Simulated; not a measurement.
# How long does r²SCAN take for CH3ClSiSn?

CH3ClSiSn (SMILES [Cl][Sn]1=[SiH][CH2]1) has 7 atoms, and is taken here as neutral and with spin multiplicity 1. A run at the r²SCAN-D4/def2-SVP level (91 basis functions) took 3.3 s, on 1 thread of an Arm Neoverse V1. Every run below took under ten seconds.

Neighbour distances include: Sn–Cl 2.40 Å, Sn–Si 2.63 Å, Sn–C 2.43 Å, Si–C 1.86 Å. Single points, run with an electronic-structure code. Each one ran with 1 thread of an Arm Neoverse V1.

| Method | Basis | Energy (hartree) | Wall time | Notes |
| --- | --- | --- | --- | --- |
| r²SCAN-D4 | def2-SVP (91 functions) | −1003.61969 | 3.3 s | no search from other starts; core potential |
| HF | STO-3G (53 functions) | −6742.59103 | 0.87 s |  |

No ratio is drawn from the two times, since the runs differ in settings.

The r²SCAN-D4/def2-SVP run was launched with `dft run input.yaml --threads 1 --pin off --max-ram 2610MiB --events-out events.jsonl --progress --plain --runs-dir runs`.

Each time is the wall time of a single run on a host shared with other jobs, which makes it rough. The program was a development build of December 2026, and later builds may differ in speed. Unless noted, its times include a search for a lower state from other starts. The results hold for the settings shown, and need not be converged.
